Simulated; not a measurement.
How long does PBE0 take for Hf2P2?

Hf2P2 has 4 atoms, and is taken here with a charge of −1 and with spin multiplicity 2. A run at the PBE0-D4/def2-TZVPD level (172 basis functions) needed 29 s, on 4 threads of an Arm Neoverse N1, building on an earlier run. Every run below took under a minute.

Neighbour distances: Hf–Hf 2.72 Å, Hf–P 2.42 Å. Single points, run with an electronic-structure code. Settings: def2-TZVPD (172 functions); unrestricted; no search from other starts; core potential; started from an earlier run. Each one ran with 4 threads of an Arm Neoverse N1.

Method     Energy (hartree)  Wall time
PBE-D4     −778.53766        25 s
r²SCAN-D4  −778.77621        50 s
PBE0-D4    −778.50068        29 s

No ratio to PBE-D4 is drawn for r²SCAN-D4 or PBE0-D4, because of a start from an earlier run. The highest filled level lies above zero in at least one run, where the extra charge is then held only by the finite basis. ⟨S²⟩ of the unrestricted determinant reaches 1.18, against 0.75 for a pure spin state.

The PBE0-D4 run was launched with:
    dft run in.yaml --threads 4 --pin off --events-out ev --progress --plain --max-ram 3916MiB

Each time is the wall time of a single run on a host shared with other jobs, which makes it rough. The times of the program are those of a development build of December 2026. Results belong to these settings; their convergence is not shown here.
